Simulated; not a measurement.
# MgCr2Ge4O12 at 2 levels of theory: results, times and hardware

The system is a crystal of composition MgCr2Ge4O12. A run at the r²SCAN level (19 atoms, 4×4×5 k mesh) took 11 min, on 2 threads of an Intel Xeon at 2.5 GHz (Skylake/Cascade Lake).

Cell: 19 atoms, space group C2, edges of 6.811, 6.811 and 5.513 Å, angles of 106.8°, 106.8° and 80.8°, 12.29 Å³ per atom. Single points with forces, stress, populations, fields on a grid and field gradients, run with an electronic-structure code. Settings: a 4×4×5 k mesh; spin-polarised. Hardware for each run: 2 threads of an Intel Xeon at 2.5 GHz (Skylake/Cascade Lake).
- PBE (plane waves to 420 eV with PAW): 6.1 min; gap 1.35 eV, pressure −1.0 GPa, largest force 0.555 eV/Å, net moment 6.00 μB
- r²SCAN (plane waves to 500 eV with PAW): 11 min; gap 2.35 eV, pressure −7.2 GPa, largest force 0.469 eV/Å, net moment 6.00 μB

No ratio is drawn from the two times, since the runs differ in settings.

The r²SCAN run was launched with `dft run input.yaml --threads 2 --pin off --max-ram 5120MiB --backend cpu --events-out ev --progress --plain --runs-dir out`.

Each time is the wall time of a single run on a shared host, where other jobs can slow it. The times of the program are those of a development build of December 2026. With spin, its times can include a search for a lower state. Gaps are read on the k mesh, which can miss the band edges. The results hold for the settings shown, and need not be converged.
